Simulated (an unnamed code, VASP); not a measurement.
ZrAg2 at 2 levels of theory: results, times and hardware

The system is a periodic cell of composition ZrAg2. A relaxation of cell and atoms at the r²SCAN+rVV10 level (6 atoms, 6×6×6 k mesh) took 68 s in the unnamed code, on 2 threads of an AMD EPYC 9R45 (Zen 5).

Starting cell: 6 atoms, edges of 5.494, 5.494 and 4.692 Å, angles of 115.3°, 115.3° and 96.3°, 18.03 Å³ per atom. Relaxation of cell and atoms, computed with the unnamed code. Further output: fields on a grid. Settings: plane waves to 500 eV with PAW; a 6×6×6 k mesh; no spin polarisation. r²SCAN+rVV10 took 68 s on 2 threads of an AMD EPYC 9R45 (Zen 5). Result: relaxed volume 18.34 Å³/atom, no gap.

The cell is the same as at the start above. Single point with forces, stress and fields on a grid, run with VASP 6.6.1. Settings: plane waves to 500 eV with PAW (Ag, Zr_sv); a 6×6×4 k mesh; no spin polarisation; PBEsol. Result: no gap, pressure −0.1 GPa.

The r²SCAN+rVV10 run was launched with:
    dft run input.yaml --threads 2 --pin off --max-ram 2211MiB --backend cpu --events-out ev --progress --plain --runs-dir out

Times are wall-clock times, each measured once on a shared host, where other jobs can slow it. The unnamed code was a development build of December 2026, and later builds may differ in speed. Results belong to these settings; their convergence is not shown here.
